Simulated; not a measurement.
# What HF and r²SCAN cost for C2H3FGeLi2

C2H3FGeLi2 has 9 atoms, and is taken here as neutral and with spin multiplicity 1. A run at the r²SCAN-D4/def2-SVP level (107 basis functions) needed 1.8 s, on 2 threads of an Intel Xeon at 2.7 GHz. Every run below took under ten seconds.

Neighbour distances include: Ge–F 2.12 Å, Ge–C 2.01 Å, Li–Ge 2.92 Å, C–C 1.21 Å. Single points, run with an electronic-structure code. Each one ran with 2 threads of an Intel Xeon at 2.7 GHz.

| Method | Basis | Energy (hartree) | Wall time | Notes |
| --- | --- | --- | --- | --- |
| r²SCAN-D4 | def2-SVP (107 functions) | −2269.40652 | 1.8 s | no search from other starts |
| HF | STO-3G (46 functions) | −2240.98519 | 0.39 s |  |

No cost ratio is given, since the runs differ in settings.

The r²SCAN-D4/def2-SVP run was launched with `dft run input.yaml --threads 2 --pin off --max-ram 4350MiB --events-out events.jsonl --progress --plain --runs-dir runs`.

Each time is the wall time of a single run on a host shared with other jobs, which makes it rough. The program was a development build of December 2026, and later builds may differ in speed. Unless noted, its times include a search for a lower state from other starts. The results hold for the settings shown, and need not be converged.
